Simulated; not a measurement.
# The cost of calculations on FeN3H9Br3

FeN3H9Br3 has 16 atoms, and is taken here with a charge of −1 and with spin multiplicity 1. A run at the PBE0-D4/def2-TZVP level (336 basis functions) took 14 s, on 4 threads of an Intel Xeon 6975P-C (Granite Rapids).

Neighbour distances: Fe–Br 2.39 to 2.44 Å, Fe–N 2.00 to 2.05 Å, N–H 1.02 to 1.03 Å. Single points, run with an electronic-structure code. Settings: def2-TZVP (336 functions); no search from other starts. Each run used 4 threads of an Intel Xeon 6975P-C (Granite Rapids).

| Method | Energy (hartree) | HOMO–LUMO gap (eV) | Wall time | Notes |
| --- | --- | --- | --- | --- |
| PBE-D4 | −9154.64102 | 1.26 | 3.9 s | started from an earlier run |
| r²SCAN-D4 | −9156.07674 | 2.15 | 8.0 s | started from an earlier run |
| PBE0-D4 | −9154.91233 | 4.59 | 14 s |  |

No ratio to PBE-D4 is drawn for r²SCAN-D4 or PBE0-D4, because of different settings or a start from an earlier run. The highest filled level lies above zero in at least one run, where the extra charge is then held only by the finite basis.

The PBE0-D4 run was launched with `dft run in.yaml --threads 4 --pin off --events-out ev --progress --plain --max-ram 9574MiB`.

Times are wall-clock times, each measured once on a shared host, where other jobs can slow it. The program was a development build of December 2026, and later builds may differ in speed. Results belong to these settings; their convergence is not shown here.
